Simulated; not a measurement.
# The cost of calculations on CH3BNaSe

CH3BNaSe has 7 atoms, and is taken here with a charge of −1 and with spin multiplicity 1. A run at the r²SCAN-D4/def2-SVPD level (123 basis functions) took 3.9 s, on 2 threads of an Arm Neoverse V1. Every run below took under ten seconds.

Neighbour distances include: Na–Se 2.57 Å, B–Se 2.06 Å, Na–C 2.43 Å, Na–B 2.52 Å. Single points, computed with an electronic-structure code. Each one ran with 2 threads of an Arm Neoverse V1.

| Method | Basis | Energy (hartree) | Wall time | Notes |
| --- | --- | --- | --- | --- |
| r²SCAN-D4 | def2-SVPD (123 functions) | −2628.21329 | 3.9 s | no search from other starts |
| HF | STO-3G (40 functions) | −2596.80936 | 0.20 s |  |

No cost ratio is given, since the runs differ in settings.

The r²SCAN-D4/def2-SVPD run was launched with `dft run input.yaml --threads 2 --pin off --max-ram 4350MiB --events-out events.jsonl --progress --plain --runs-dir runs`.

Times are wall-clock times, each measured once on a shared host, where other jobs can slow it. The program was a development build of December 2026, and later builds may differ in speed. Unless noted, its times include a search for a lower state from other starts. Results belong to these settings; their convergence is not shown here.
